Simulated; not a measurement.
# Timings for AlSiH2S: r²SCAN, CCSD(T) and more

AlSiH2S (SMILES [SiH2-][Al+][S-]) has 5 atoms, and is taken here with a charge of −1 and with spin multiplicity 1. A run at the CCSD(T)/def2-SVPD level (91 basis functions) took 3.0 s, on 1 thread of an Arm Neoverse V2. Every run below took under ten seconds.

Neighbour distances: Al–S 2.10 Å, Al–Si 2.45 Å, Si–H 1.55 Å. Single points, computed with an electronic-structure code. Each run used 1 thread of an Arm Neoverse V2.

| Method | Basis | Energy (hartree) | Correlation energy (hartree) | HOMO–LUMO gap (eV) | Wall time | Notes |
| --- | --- | --- | --- | --- | --- | --- |
| PBE0 | def2-TZVPD (150 functions) | −931.05096 | – | 4.41 | 4.5 s | also forces |
| MP2 | def2-TZVPPD (181 functions) | −930.00464 | −0.37714 | – | 3.3 s | 15 frozen orbitals |
| CCSD(T) | def2-SVPD (91 functions) | −929.68271 | −0.36594 | – | 3.0 s | 15 frozen orbitals |

No ratio to PBE0/def2-TZVPD is drawn for MP2/def2-TZVPPD or CCSD(T)/def2-SVPD, since the runs differ in settings.

Another geometry was used too. Neighbour distances: Al–S 2.11 Å, Al–Si 2.36 Å, Si–H 1.54 Å. Single point, run with an electronic-structure code. Settings: def2-SVPD (91 functions); no search from other starts. r²SCAN-D4 took 2.1 s on 1 thread of an Arm Neoverse V2. Result: energy −931.03534 hartree.

The CCSD(T)/def2-SVPD run was launched with `dft run input.yaml --threads 1 --pin off --max-ram 2610MiB --events-out events.jsonl --progress --plain --runs-dir runs`.

Each time is the wall time of a single run on a shared host, where other jobs can slow it. The program was a development build of December 2026, and later builds may differ in speed. Unless noted, its times include a search for a lower state from other starts. The results hold for the settings shown, and need not be converged.
